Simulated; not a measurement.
# How long does CCSD(T) take for CH4BMgN?

CH4BMgN has 8 atoms, and is taken here as neutral and with spin multiplicity 1. A run at the CCSD(T)/def2-TZVPP level (181 basis functions) took 43 s, on 2 threads of an Intel Xeon Platinum 8375C (Ice Lake). Every run below took under a minute.

Neighbour distances include: Mg–B 2.52 Å, C–N 1.45 Å, B–N 1.37 Å, N–H 1.01 Å. Single points, computed with an electronic-structure code. Settings: def2-TZVPP (181 functions). Hardware for each run: 2 threads of an Intel Xeon Platinum 8375C (Ice Lake).

| Method | Energy (hartree) | Correlation energy (hartree) | HOMO–LUMO gap (eV) | Wall time | Notes |
| --- | --- | --- | --- | --- | --- |
| PBE-D4 | −319.88666 | – | – | 2.2 s |  |
| r²SCAN-D4 | −320.06108 | – | – | 3.8 s |  |
| B3LYP-D4 | −320.20880 | – | – | 2.3 s |  |
| PBE0-D4 | −319.91414 | – | 2.62 | 2.4 s |  |
| ωB97M-V | −320.09727 | – | – | 6.5 s |  |
| CCSD(T) | −319.64408 | −0.72918 | – | 43 s | 4 frozen orbitals |

On like hardware and at like settings, r²SCAN-D4 took about 1.7 times as long as PBE-D4, ωB97M-V about 2.9 times and CCSD(T) about 19 times.

The CCSD(T) run was launched with `dft run in.yaml --threads 2 --pin off --events-out ev --progress --plain --max-ram 4352MiB`.

Times are wall-clock times, each measured once on a shared host, where other jobs can slow it. The program was a development build of December 2026, and later builds may differ in speed. Unless noted, its times include a search for a lower state from other starts. Results belong to these settings; their convergence is not shown here.
